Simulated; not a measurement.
What PBE and HSE06 cost for SnSi2N4

The system is a crystal of composition SnSi2N4. A run at the HSE06 level (14 atoms, 2×6×2 k mesh) finished in 68 s, on one NVIDIA H100 GPU and 2 threads of an AMD EPYC 7R13 (Zen 3).

Cell: 14 atoms, space group Pm, edges of 8.222, 3.063 and 7.816 Å, angles of 90°, 121° and 90°, 12.05 Å³ per atom. Single points with forces, stress and bands on a path, run with an electronic-structure code. Settings: no spin polarisation. Each one ran with one NVIDIA H100 GPU and 2 threads of an AMD EPYC 7R13 (Zen 3).

Method  Basis        k mesh  Gap (eV)  Pressure (GPa)  Largest force (eV/Å)  Wall time  Notes
PBE     PAW, 420 eV  4×8×4   2.18      5.1             0.315                 12 s
r²SCAN  PAW, 500 eV  4×8×4   2.60      0.0             0.002                 16 s       also fields on a grid
HSE06   PAW, 420 eV  2×6×2   3.54      −1.3            0.275                 68 s
PBE0    PAW, 420 eV  2×6×2   4.28      −1.4            0.283                 85 s

No ratio to PBE is drawn for r²SCAN, HSE06 or PBE0, since the runs differ in settings.

Starting cell: 14 atoms, space group Pm, edges of 8.046, 3.090 and 8.245 Å, angles of 90°, 121.6° and 90°, 12.47 Å³ per atom. Relaxation of cell and atoms, computed with an electronic-structure code. Further output: fields on a grid. Settings: plane waves to 500 eV with PAW; a 4×8×4 k mesh; no spin polarisation. r²SCAN took 49 s on one NVIDIA H100 GPU and 2 threads of an AMD EPYC 7R13 (Zen 3). Result: relaxed volume 12.19 Å³/atom, gap 2.65 eV.

Times are wall-clock times, each measured once on a shared host, where other jobs can slow it. Other jobs may have used the GPU too. The program was a development build of December 2026, and later builds may differ in speed. Gaps are read on the k mesh, which can miss the band edges. Results belong to these settings; their convergence is not shown here.
